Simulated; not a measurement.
# C2H7BO: results and run times by method

C2H7BO has 11 atoms, and is taken here with a charge of +1 and with spin multiplicity 2. A run at the B3LYP/def2-SVP level (91 basis functions) took 6.9 s, on 1 thread of an Arm Neoverse N1. Every run below took under ten seconds.

Neighbour distances include: B–O 1.29 Å, C–C 1.48 Å, B–C 1.75 Å, O–H 0.97 Å. Single points, computed with an electronic-structure code. Settings: def2-SVP (91 functions); unrestricted. Each one ran with 1 thread of an Arm Neoverse N1.

| Method | Energy (hartree) | Wall time |
| --- | --- | --- |
| PBE | −179.82219 | 6.0 s |
| B3LYP | −180.06501 | 6.9 s |

No cost ratio is given, because of searches for a lower state.

The B3LYP run was launched with `dft run job.yaml --threads 1 --pin off --max-ram 3480MiB --events-out events.jsonl --progress --plain --runs-dir runs`.

Times are wall-clock times, each measured once on a shared host, where other jobs can slow it. The times of the program are those of a development build of December 2026. Unless noted, its times include a search for a lower state from other starts. Results belong to these settings; their convergence is not shown here.
